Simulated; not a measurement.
# Timings for Zr7CoO15: PBE, HSE06 and more

The system is a supercell of composition Zr7CoO15 with a charge of −1 per cell. A run at the HSE06 level (23 atoms, 1×1×1 shifted k mesh) took 22 s, on 8 threads of an Arm Neoverse V2, building on an earlier run. Every run below took under a minute.

Cell: 23 atoms, edges of 7.358 Å, angles of 121°, 121° and 88.2°, 12.05 Å³ per atom. Single points with forces, computed with an electronic-structure code. Settings: a 1×1×1 shifted k mesh; no spin polarisation. Hardware for each run: 8 threads of an Arm Neoverse V2.
- PBE (plane waves to 550 eV with PAW (an earlier set)): 2.2 s; gap 0.89 eV, largest force 0.016 eV/Å
- r²SCAN (plane waves to 500 eV with PAW (an earlier set)): 3.4 s; gap 1.56 eV, largest force 0.180 eV/Å
- HSE06 (plane waves to 420 eV with PAW (an earlier set); started from an earlier run; also populations and analysis of states): 22 s; gap 2.74 eV, largest force 0.546 eV/Å

No ratio to PBE is drawn for r²SCAN or HSE06, since the runs differ in settings.

The HSE06 run was launched with `dft run input.yaml --threads 8 --pin off --max-ram 18841MiB --backend cpu --events-out ev --progress --plain --runs-dir out`.

Each time is the wall time of a single run on a shared host, where other jobs can slow it. The program was a development build of December 2026, and later builds may differ in speed. Gaps lie between the cell's highest filled and lowest empty level on the k mesh. The 1×1×1 mesh is coarse, and a denser one would cost more. Results belong to these settings; their convergence is not shown here.
